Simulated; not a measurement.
# Timings for AlBH4S: PBE, CCSD(T) and more

AlBH4S has 7 atoms, and is taken here as neutral and with spin multiplicity 1. A run at the CCSD(T)/def2-TZVPP level (171 basis functions) needed 20 s, on 2 threads of an Arm Neoverse V1. Every run below took under a minute.

Neighbour distances: B–S 1.69 Å, Al–B 2.00 Å, S–H 1.38 Å, Al–H 1.59 Å. Single points, computed with an electronic-structure code. Settings: def2-TZVPP (171 functions). Each one ran with 2 threads of an Arm Neoverse V1.

| Method | Energy (hartree) | Correlation energy (hartree) | HOMO–LUMO gap (eV) | Wall time | Notes |
| --- | --- | --- | --- | --- | --- |
| PBE-D4 | −667.41219 | – | – | 1.7 s |  |
| r²SCAN-D4 | −667.68932 | – | – | 3.5 s |  |
| B3LYP-D4 | −667.81986 | – | – | 2.3 s |  |
| PBE0-D4 | −667.47099 | – | 3.12 | 2.2 s |  |
| ωB97M-V | −667.69155 | – | – | 7.5 s |  |
| CCSD(T) | −666.77144 | −0.43489 | – | 20 s | 11 frozen orbitals |

On like hardware and at like settings, r²SCAN-D4 took about 2.0 times as long as PBE-D4, ωB97M-V about 4.4 times and CCSD(T) about 12 times.

The CCSD(T) run was launched with `dft run in.yaml --threads 2 --pin off --events-out ev --progress --plain --max-ram 4352MiB`.

Each time is the wall time of a single run on a shared host, where other jobs can slow it. The times of the program are those of a development build of December 2026. Unless noted, its times include a search for a lower state from other starts. Results belong to these settings; their convergence is not shown here.
